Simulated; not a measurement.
# Li4Cl4 at 8 levels of theory: results, times and hardware

Li4Cl4 has 8 atoms, and is taken here with a charge of −1 and with spin multiplicity 2. A run at the CCSD(T)/def2-SVPD level (156 basis functions) finished in 2.1 min, on 4 threads of an Arm Neoverse V2, building on an earlier run.

Neighbour distances: Li–Cl 2.25 to 2.66 Å, Li–Li 2.46 to 2.98 Å. Single points, run with an electronic-structure code. Settings: unrestricted; no search from other starts; started from an earlier run. Hardware for each run: 4 threads of an Arm Neoverse V2.

| Method | Basis | Energy (hartree) | Correlation energy (hartree) | Wall time | Notes |
| --- | --- | --- | --- | --- | --- |
| BLYP-D4 | def2-TZVPD (252 functions) | −1871.43213 | – | 7.5 s |  |
| PBE-D4 | def2-TZVPD (252 functions) | −1870.60039 | – | 8.0 s | also forces |
| r²SCAN-D4 | def2-TZVPD (252 functions) | −1871.31123 | – | 15 s |  |
| CAM-B3LYP-D4 | def2-TZVPD (252 functions) | −1871.46869 | – | 13 s |  |
| HSE06-D4 | def2-TZVPD (252 functions) | −1870.73368 | – | 14 s |  |
| PBE0-D4 | def2-TZVPD (252 functions) | −1870.76918 | – | 13 s |  |
| MP2 | def2-TZVPD (252 functions) | −1869.29803 | −0.94145 | 7.5 s | 20 frozen orbitals |
| CCSD(T) | def2-SVPD (156 functions) | −1868.47938 | −0.72062 | 2.1 min | 20 frozen orbitals |

No ratio to PBE-D4/def2-TZVPD is drawn for the higher levels, since the runs differ in settings. The highest filled level lies above zero in at least one run, where the extra charge is then held only by the finite basis.

The CCSD(T)/def2-SVPD run was launched with `dft run in.yaml --threads 4 --pin off --events-out ev --progress --plain --max-ram 4787MiB`.

Times are wall-clock times, each measured once on a shared host, where other jobs can slow it. The program was a development build of December 2026, and later builds may differ in speed. Results belong to these settings; their convergence is not shown here.
